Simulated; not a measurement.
# Zn16O15 at 3 levels of theory: results, times and hardware

The system is a supercell of composition Zn16O15 with a charge of +2 per cell. A run at the HSE06 level (31 atoms, 1×1×1 shifted k mesh) needed 15 s, on one NVIDIA H100 GPU and 2 threads of an AMD EPYC 7R13 (Zen 3), building on an earlier run. Every run below took under a minute.

Cell: 31 atoms, edges of 6.560, 6.560 and 10.588 Å, angles of 90°, 90° and 120°, 12.73 Å³ per atom. Single points with forces, run with an electronic-structure code. Settings: a 1×1×1 shifted k mesh; no spin polarisation. Each one ran with one NVIDIA H100 GPU and 2 threads of an AMD EPYC 7R13 (Zen 3).

| Method | Basis | Gap (eV) | Largest force (eV/Å) | Wall time | Notes |
| --- | --- | --- | --- | --- | --- |
| PBE | PAW (an earlier set), 550 eV | 2.30 | 0.009 | 15 s |  |
| r²SCAN | PAW (an earlier set), 500 eV | 2.53 | 0.190 | 17 s |  |
| HSE06 | PAW (an earlier set), 420 eV | 3.80 | 0.294 | 15 s | started from an earlier run; also populations and analysis of states |

No ratio to PBE is drawn for r²SCAN or HSE06, since the runs differ in settings. At one k point in this cell, the results of HSE06 may be off.

Each time is the wall time of a single run on a host shared with other jobs, which makes it rough. Other jobs may have used the GPU too. The program was a development build of December 2026, and later builds may differ in speed. Gaps lie between the cell's highest filled and lowest empty level on the k mesh. The 1×1×1 mesh is coarse, and a denser one would cost more. Results belong to these settings; their convergence is not shown here.
